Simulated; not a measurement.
# How long does r²SCAN take for TaMnRu2?

The system is a crystal of composition TaMnRu2. A relaxation of cell and atoms at the r²SCAN level (4 atoms, 14×14×14 k mesh) finished in 5.1 min, on 1 thread of an Intel Xeon Platinum 8259CL (Cascade Lake). Every run below took under ten minutes.

Starting cell: 4 atoms, space group Fm-3m, edges of 4.372 Å, angles of 60°, 14.77 Å³ per atom. Relaxations of cell and atoms, run with an electronic-structure code. Further output: populations. Settings: a 14×14×14 k mesh; spin-polarised.

| Method | Basis | Relaxed volume (Å³/atom) | Gap (eV) | Net moment (μB) | Wall time | Hardware |
| --- | --- | --- | --- | --- | --- | --- |
| PBE | PAW, 420 eV | 14.87 | none | 4.08 | 1.8 min | 1 thread, Arm Neoverse V2 |
| r²SCAN | PAW, 500 eV | 14.73 | none | 4.18 | 5.1 min | 1 thread, Intel Xeon Platinum 8259CL (Cascade Lake) |

No cost ratio is given, since the runs differ in hardware and settings.

The r²SCAN run was launched with `dft run input.yaml --threads 1 --pin off --max-ram 2560MiB --backend cpu --events-out ev --progress --plain --runs-dir out`.

Each time is the wall time of a single run on a shared host, where other jobs can slow it. The program was a development build of December 2026, and later builds may differ in speed. With spin, its times can include a search for a lower state. Some runs may not have reached the lowest state. The results hold for the settings shown, and need not be converged.
